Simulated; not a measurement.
# Si2OF: results and run times by method

Si2OF (SMILES [O][Si](F)=[Si]) has 4 atoms, and is taken here as neutral and with spin multiplicity 2. A run at the r²SCAN-D4/def2-SVP level (64 basis functions) needed 4.5 s, on 1 thread of an Intel Xeon Platinum 8259CL (Cascade Lake). Every run below took under ten seconds.

Neighbour distances: Si–Si 2.26 Å, Si–F 1.66 Å, Si–O 1.52 Å. Single points, computed with an electronic-structure code. Settings: unrestricted. Each one ran with 1 thread of an Intel Xeon Platinum 8259CL (Cascade Lake).

| Method | Basis | Energy (hartree) | Wall time | Notes |
| --- | --- | --- | --- | --- |
| r²SCAN-D4 | def2-SVP (64 functions) | −753.56763 | 4.5 s | no search from other starts |
| HF | STO-3G (28 functions) | −742.95051 | 2.3 s |  |

No ratio is drawn from the two times, since the runs differ in settings. ⟨S²⟩ of the unrestricted determinant reaches 1.21, against 0.75 for a pure spin state.

The r²SCAN-D4/def2-SVP run was launched with `dft run input.yaml --threads 1 --pin off --max-ram 2610MiB --events-out events.jsonl --progress --plain --runs-dir runs`.

Each time is the wall time of a single run on a shared host, where other jobs can slow it. The times of the program are those of a development build of December 2026. Unless noted, its times include a search for a lower state from other starts. Results belong to these settings; their convergence is not shown here.
